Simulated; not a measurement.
# GeSi2NH9O: results and run times by method

GeSi2NH9O (SMILES O[SiH2]N[SiH2][GeH3]) has 14 atoms, and is taken here as neutral and with spin multiplicity 1. A run at the CCSD(T)/def2-SVP level (141 basis functions) finished in 84 s, on 2 threads of an AMD EPYC (Zen 3). Every run below took under five minutes.

Neighbour distances include: Ge–Si 2.40 Å, Si–O 1.68 Å, Si–N 1.75 to 1.76 Å, Ge–H 1.55 to 1.56 Å. Single points, run with an electronic-structure code. Each run used 2 threads of an AMD EPYC (Zen 3).

| Method | Basis | Energy (hartree) | Correlation energy (hartree) | Wall time | Notes |
| --- | --- | --- | --- | --- | --- |
| MP2 | def2-TZVPP (320 functions) | −2788.93750 | −0.96808 | 31 s | 21 frozen orbitals |
| CCSD(T) | def2-SVP (141 functions) | −2788.19568 | −0.87017 | 84 s | 21 frozen orbitals |

No ratio is drawn from the two times, since the runs differ in settings.

Another geometry was used too. Neighbour distances include: Ge–Si 2.32 Å, Si–O 1.63 Å, Si–N 1.72 Å, Ge–H 1.50 to 1.51 Å. Single point, run with an electronic-structure code. Settings: def2-SVP (141 functions); no search from other starts. r²SCAN-D4 took 6.9 s on 2 threads of an AMD EPYC (Zen 3). Result: energy −2790.77613 hartree, HOMO–LUMO gap 5.52 eV.

The CCSD(T)/def2-SVP run was launched with `dft run input.yaml --threads 2 --pin off --max-ram 5220MiB --events-out events.jsonl --progress --plain --runs-dir runs`.

Each time is the wall time of a single run on a shared host, where other jobs can slow it. The program was a development build of December 2026, and later builds may differ in speed. Unless noted, its times include a search for a lower state from other starts. The results hold for the settings shown, and need not be converged.
